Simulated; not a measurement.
# ZnS4 at 2 levels of theory: results, times and hardware

The system is a crystal of composition ZnS4. A run at the r²SCAN level (5 atoms, 8×6×8 k mesh) finished in 70 s, on 1 thread of an Arm Neoverse V1. Every run below took under five minutes.

Cell: 5 atoms, space group P2/m, edges of 4.784, 6.445 and 5.081 Å, angles of 90°, 129.1° and 90°, 24.31 Å³ per atom. Single points with forces and stress, run with an electronic-structure code. Settings: an 8×6×8 k mesh; no spin polarisation. Each one ran with 1 thread of an Arm Neoverse V1.

| Method | Basis | Gap (eV) | Pressure (GPa) | Largest force (eV/Å) | Wall time | Notes |
| --- | --- | --- | --- | --- | --- | --- |
| PBE | PAW, 420 eV | none | 0.0 | 0.002 | 3.3 min | also bands on a path, DOS, Bader charges and populations |
| r²SCAN | PAW, 500 eV | none | −1.6 | 0.278 | 70 s |  |

No cost ratio is given, since the runs differ in settings.

The r²SCAN run was launched with `dft run input.yaml --threads 1 --pin off --max-ram 2560MiB --backend cpu --events-out ev --progress --plain --runs-dir out`.

Times are wall-clock times, each measured once on a shared host, where other jobs can slow it. The program was a development build of December 2026, and later builds may differ in speed. Results belong to these settings; their convergence is not shown here.
